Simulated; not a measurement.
# The cost of calculations on Ba2CdPb

The system is a crystal of composition Ba2CdPb. A relaxation of cell and atoms at the r²SCAN level (4 atoms, 8×8×8 k mesh) took 61 s, on 1 thread of an Arm Neoverse V1. Every run below took under five minutes.

Starting cell: 4 atoms, space group Fm-3m, edges of 6.053 Å, angles of 60°, 39.21 Å³ per atom. Relaxations of cell and atoms, run with an electronic-structure code. Settings: an 8×8×8 k mesh; no spin polarisation.

| Method | Basis | Relaxed volume (Å³/atom) | Gap (eV) | Wall time | Hardware |
| --- | --- | --- | --- | --- | --- |
| PBE-D3(BJ) | PAW, 420 eV | 37.26 | none | 17 s | 1 thread, Intel Xeon 6975P-C (Granite Rapids) |
| r²SCAN | PAW, 500 eV | 38.84 | none | 61 s | 1 thread, Arm Neoverse V1 |

No ratio is drawn from the two times, since the runs differ in hardware and settings.

The r²SCAN run was launched with `dft run input.yaml --threads 1 --pin off --max-ram 2560MiB --backend cpu --events-out ev --progress --plain --runs-dir out`.

Each time is the wall time of a single run on a host shared with other jobs, which makes it rough. The times of the program are those of a development build of December 2026. The results hold for the settings shown, and need not be converged.
